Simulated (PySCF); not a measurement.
C7H14P at 2 levels of theory: results, times and hardware

C7H14P (SMILES C#CC[PH+](CC)CC) has 22 atoms, and is taken here with a charge of +1 and with spin multiplicity 1. An NMR calculation at the PBE0/pcSseg-1 level (213 basis functions) took 32 s in PySCF, on 1 thread of an AMD EPYC 7R13 (Zen 3).

Neighbour distances: C–P 1.81 to 1.82 Å, C–C 1.21 to 1.52 Å, P–H 1.41 Å, C–H 1.08 to 1.10 Å. NMR calculations, computed with PySCF 2.14.0 (with in-house routines). Settings: pcSseg-1 (213 functions); density fitting. Each one ran with 1 thread of an AMD EPYC 7R13 (Zen 3).

Method  Mean C shielding (ppm)  Mean H shielding (ppm)  HOMO–LUMO gap (eV)  Wall time  Notes
KT3     153.3                   28.98                   5.76                46 s
PBE0    154.0                   28.96                   8.43                32 s       continuum solvent, water

No ratio is drawn from the two times, since the runs differ in settings.

Each time is the wall time of a single run on a shared host, where other jobs can slow it. The results hold for the settings shown, and need not be converged.
